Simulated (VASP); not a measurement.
How long does r²SCAN take for FePO3?

The system is a crystal of composition FePO3. A run at the r²SCAN level (10 atoms, 7×7×7 k mesh) needed 18 min in VASP, with 1 MPI rank on an AMD EPYC 7R13 (Zen 3).

Cell: 10 atoms, space group R-3c, edges of 4.649, 4.649 and 5.213 Å, angles of 116.5°, 90° and 120°, 8.36 Å³ per atom. Single point with forces, stress and populations, run with VASP 6.6.1. Settings: plane waves to 600 eV with PAW (Fe, O, P); a 5×5×5 k mesh; spin-polarised. PBE took 3.0 min with 1 MPI rank on an Intel Xeon. Result: no gap, pressure 112.3 GPa, largest force 12.378 eV/Å, net moment 6.11 μB.

The forces show that the atoms are well away from equilibrium.

Another cell: 10 atoms, space group R-3c, edges of 4.671, 4.671 and 5.230 Å, angles of 116.5°, 90° and 120°, 8.47 Å³ per atom. Single point with forces, stress and populations, computed with VASP 6.6.1. Settings: plane waves to 520 eV with PAW (Fe, O, P); a 7×7×7 k mesh; no spin polarisation. r²SCAN took 18 min with 1 MPI rank on an AMD EPYC 7R13 (Zen 3). Result: no gap, pressure 83.6 GPa, largest force 11.578 eV/Å.

The forces show that the atoms are well away from equilibrium. The time of r²SCAN includes a first step with PBE, which took 2.6 min.

Each step of the r²SCAN run was launched with:
    mpirun -np 1 vasp_std > vasp.out

Each time is the wall time of a single run on a host shared with other jobs, which makes it rough. Results belong to these settings; their convergence is not shown here.
